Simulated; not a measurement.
# BGeH3F2 at 2 levels of theory: results, times and hardware

BGeH3F2 (SMILES F[B](F)[GeH3]) has 7 atoms, and is taken here as neutral and with spin multiplicity 3, which need not be its ground state. A run at the PBE0/def2-TZVPD level (198 basis functions) needed 8.1 s, on 2 threads of an AMD EPYC 7R43 (Zen 3). Every run below took under ten seconds.

Neighbour distances: B–Ge 2.07 Å, B–F 1.32 Å, Ge–H 1.53 to 1.54 Å. Single point, computed with an electronic-structure code. Settings: def2-TZVPD (198 functions); unrestricted. PBE0 took 8.1 s on 2 threads of an AMD EPYC 7R43 (Zen 3). Result: energy −2302.86251 hartree.

Another geometry was used too. Neighbour distances: B–Ge 2.02 Å, B–F 1.31 Å, Ge–H 1.49 Å. Single point, run with an electronic-structure code. Settings: def2-SVP (89 functions); unrestricted; no search from other starts. r²SCAN-D4 took 2.4 s on 2 threads of an AMD EPYC 7R43 (Zen 3). Result: energy −2302.69592 hartree.

The PBE0/def2-TZVPD run was launched with `dft run input.yaml --threads 2 --pin off --max-ram 4350MiB --events-out events.jsonl --progress --plain --runs-dir runs`.

Times are wall-clock times, each measured once on a shared host, where other jobs can slow it. The program was a development build of December 2026, and later builds may differ in speed. Unless noted, its times include a search for a lower state from other starts. The results hold for the settings shown, and need not be converged.
